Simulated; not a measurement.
# CH5BO2Si: results and run times by method

CH5BO2Si (SMILES O=C[SiH2]BO) has 10 atoms, and is taken here as neutral and with spin multiplicity 1. A run at the CCSD(T)/def2-TZVPP level (236 basis functions) finished in 1.7 min, on 4 threads of an Arm Neoverse V1.

Neighbour distances include: Si–C 1.93 Å, B–Si 2.04 Å, C–O 1.21 Å, B–O 1.34 Å. Single points, computed with an electronic-structure code. Each run used 4 threads of an Arm Neoverse V1.

| Method | Basis | Energy (hartree) | Correlation energy (hartree) | HOMO–LUMO gap (eV) | Dipole (D) | Wall time | Notes |
| --- | --- | --- | --- | --- | --- | --- | --- |
| PBE-D4 | def2-TZVPP (236 functions) | −505.61787 | – | 2.74 | 2.09 | 2.3 s | also forces |
| r²SCAN-D4 | def2-TZVPP (236 functions) | −505.87135 | – | 3.18 | 2.21 | 3.9 s | also forces |
| B3LYP-D4 | def2-TZVPP (236 functions) | −506.05658 | – | 4.83 | 2.34 | 3.7 s | also forces |
| PBE0-D4 | def2-TZVPP (236 functions) | −505.64997 | – | 5.28 | – | 2.4 s |  |
| ωB97X-V | def2-TZVPP (236 functions) | −505.89906 | – | 10.02 | – | 6.5 s |  |
| B2PLYP | def2-TZVPP (236 functions) | −505.73569 | – | – | – | 4.6 s | 9 frozen orbitals |
| MP2 | def2-QZVPP (448 functions) | −505.16463 | −0.91022 | – | – | 20 s | 9 frozen orbitals |
| CCSD(T) | def2-TZVPP (236 functions) | −505.15555 | −0.91991 | – | – | 1.7 min | 9 frozen orbitals |

On like hardware and at like settings, r²SCAN-D4/def2-TZVPP took about 1.7 times as long as PBE-D4/def2-TZVPP, and B3LYP-D4/def2-TZVPP about 1.6 times. No ratio to PBE-D4/def2-TZVPP is drawn for the other higher levels, since the runs differ in settings.

The CCSD(T)/def2-TZVPP run was launched with `dft run in.yaml --threads 4 --pin off --events-out ev --progress --plain --max-ram 10444MiB`.

Each time is the wall time of a single run on a host shared with other jobs, which makes it rough. The program was a development build of December 2026, and later builds may differ in speed. Unless noted, its times include a search for a lower state from other starts. Results belong to these settings; their convergence is not shown here.
